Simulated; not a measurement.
# What PBE and CCSD(T) cost for MgBNH4

MgBNH4 has 7 atoms, and is taken here as neutral and with spin multiplicity 1. A run at the CCSD(T)/def2-TZVPP level (150 basis functions) finished in 13 s, on 2 threads of an Intel Xeon Platinum 8488C (Sapphire Rapids). Every run below took under a minute.

Neighbour distances include: Mg–N 1.93 Å, Mg–B 2.41 Å, B–N 1.38 Å, Mg–H 1.69 to 2.11 Å. Single points, computed with an electronic-structure code. Settings: def2-TZVPP (150 functions). Each one ran with 2 threads of an Intel Xeon Platinum 8488C (Sapphire Rapids).
- PBE-D4: 0.95 s; energy −281.91197 hartree
- r²SCAN-D4: 1.5 s; energy −282.07576 hartree
- B3LYP-D4: 1.2 s; energy −282.19226 hartree
- PBE0-D4: 1.2 s; energy −281.94267 hartree, HOMO–LUMO gap 7.44 eV
- ωB97M-V: 3.5 s; energy −282.09882 hartree
- CCSD(T) (3 frozen orbitals): 13 s; energy −281.71636 hartree, correlation energy −0.57682 hartree

On like hardware and at like settings, ωB97M-V took about 2.3 times as long as r²SCAN-D4, and CCSD(T) about 8.7 times.

The CCSD(T) run was launched with `dft run in.yaml --threads 2 --pin off --events-out ev --progress --plain --max-ram 4352MiB`.

Each time is the wall time of a single run on a host shared with other jobs, which makes it rough. The program was a development build of December 2026, and later builds may differ in speed. Unless noted, its times include a search for a lower state from other starts. The results hold for the settings shown, and need not be converged.
